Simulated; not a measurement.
What PBE and r²SCAN cost for La5Si3

The system is a crystal of composition La5Si3. A relaxation of cell and atoms at the r²SCAN level (16 atoms, 5×5×5 k mesh) needed 2.9 min, on 6 threads of an Intel Xeon Platinum 8259CL (Cascade Lake).

Starting cell: 16 atoms, space group I4/mcm, edges of 9.031 Å, angles of 127.6°, 127.6° and 77.3°, 28.04 Å³ per atom. Relaxation of cell and atoms, computed with an electronic-structure code. Settings: plane waves to 500 eV with PAW (an earlier set); a 5×5×5 k mesh; no spin polarisation. r²SCAN took 2.9 min on 6 threads of an Intel Xeon Platinum 8259CL (Cascade Lake). Result: relaxed volume 28.20 Å³/atom, no gap.

Starting cell: 16 atoms, space group I4/mcm, edges of 9.012 Å, angles of 127.1°, 127.1° and 78.2°, 28.22 Å³ per atom. Relaxation of cell and atoms, computed with an electronic-structure code. Settings: plane waves to 420 eV with PAW; a 6×6×6 k mesh; no spin polarisation. PBE took 4.8 min on 4 threads of an Intel Xeon at 2.5 GHz (Skylake/Cascade Lake). Result: relaxed volume 27.94 Å³/atom, no gap.

The r²SCAN run was launched with:
    dft run input.yaml --threads 6 --pin off --max-ram 14336MiB --backend cpu --events-out ev --progress --plain --runs-dir out

Each time is the wall time of a single run on a host shared with other jobs, which makes it rough. The times of the program are those of a development build of December 2026. The results hold for the settings shown, and need not be converged.
